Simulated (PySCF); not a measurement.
# Timings for CH3Br3Ti: PBE, B3LYP and more

CH3Br3Ti (SMILES [CH3][Ti]([Br])([Br])[Br]) has 8 atoms, and is taken here as neutral and with spin multiplicity 1. An NMR calculation at the B3LYP/pcSseg-1 level (200 basis functions) took 37 s in PySCF, on 1 thread of an Intel Xeon Platinum 8488C (Sapphire Rapids). Every run below took under a minute.

Neighbour distances: Ti–Br 2.32 Å, Ti–C 2.01 Å, C–H 1.10 Å. NMR calculations, computed with PySCF 2.14.0 (with in-house routines). Settings: pcSseg-1 (200 functions); density fitting. Each one ran with 1 thread of an Intel Xeon Platinum 8488C (Sapphire Rapids).
- BLYP: 43 s; mean C shielding 79.9 ppm, mean H shielding 28.03 ppm, HOMO–LUMO gap 3.21 eV
- PBE: 43 s; mean C shielding 82.6 ppm, mean H shielding 27.74 ppm, HOMO–LUMO gap 3.23 eV
- B3LYP: 37 s; mean C shielding 73.1 ppm, mean H shielding 27.99 ppm, HOMO–LUMO gap 4.85 eV
- PBE0: 37 s; mean C shielding 74.6 ppm, mean H shielding 27.76 ppm, HOMO–LUMO gap 5.32 eV
- mPW1PW91: 37 s; mean C shielding 73.0 ppm, mean H shielding 27.81 ppm, HOMO–LUMO gap 5.31 eV

On like hardware and at like settings, PBE0 took about 0.87 times as long as PBE. A ratio under one can come from fewer iterations or a quieter host.

Each time is the wall time of a single run on a host shared with other jobs, which makes it rough. The results hold for the settings shown, and need not be converged.
